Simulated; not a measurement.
# Timings for C3H3CaLi: HF and r²SCAN

C3H3CaLi has 8 atoms, and is taken here as neutral and with spin multiplicity 1. A run at the r²SCAN-D4/def2-SVP level (90 basis functions) needed 1.4 s, on 2 threads of an Intel Xeon Platinum 8488C (Sapphire Rapids). Every run below took under ten seconds.

Neighbour distances: Ca–C 2.32 to 2.59 Å, C–C 1.30 to 1.46 Å, Li–C 1.90 Å, C–H 1.10 Å. Single points, run with an electronic-structure code. Hardware for each run: 2 threads of an Intel Xeon Platinum 8488C (Sapphire Rapids).
- r²SCAN-D4 (def2-SVP, 90 functions; no search from other starts): 1.4 s; energy −800.84429 hartree
- HF (STO-3G, 36 functions): 0.16 s; energy −791.07683 hartree

No ratio is drawn from the two times, since the runs differ in settings.

The r²SCAN-D4/def2-SVP run was launched with `dft run input.yaml --threads 2 --pin off --max-ram 4350MiB --events-out events.jsonl --progress --plain --runs-dir runs`.

Each time is the wall time of a single run on a shared host, where other jobs can slow it. The program was a development build of December 2026, and later builds may differ in speed. Unless noted, its times include a search for a lower state from other starts. The results hold for the settings shown, and need not be converged.
